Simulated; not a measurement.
CH3MgO at 6 levels of theory: results, times and hardware

CH3MgO has 6 atoms, and is taken here with a charge of +1 and with spin multiplicity 1. A run at the CCSD(T)/def2-TZVPP level (136 basis functions) took 17 s, on 2 threads of an Intel Xeon Platinum 8259CL (Cascade Lake).

Neighbour distances: Mg–C 2.21 Å, C–O 1.25 Å, O–H 0.99 Å, H–H 0.76 Å. No bond of normal length joins CHMgO and H2, which come within 2.29 Å. Single points, run with an electronic-structure code. Settings: def2-TZVPP (136 functions). Each run used 2 threads of an Intel Xeon Platinum 8259CL (Cascade Lake).

Method     Energy (hartree)  Correlation energy (hartree)  HOMO–LUMO gap (eV)  Wall time  Notes
PBE-D4     −314.61334        –                             –                   1.6 s
r²SCAN-D4  −314.76896        –                             –                   2.2 s
B3LYP-D4   −314.89225        –                             –                   1.8 s
PBE0-D4    −314.62152        –                             2.89                1.9 s
ωB97M-V    −314.79936        –                             –                   6.5 s
CCSD(T)    −314.39224        −0.65148                      –                   17 s       3 frozen orbitals

At the same numerical settings on the same kind of machine, r²SCAN-D4 took about 1.4 times as long as PBE-D4, ωB97M-V about 4.2 times and CCSD(T) about 11 times.

The CCSD(T) run was launched with:
    dft run in.yaml --threads 2 --pin off --events-out ev --progress --plain --max-ram 4352MiB

Each time is the wall time of a single run on a shared host, where other jobs can slow it. The program was a development build of December 2026, and later builds may differ in speed. Unless noted, its times include a search for a lower state from other starts. Results belong to these settings; their convergence is not shown here.
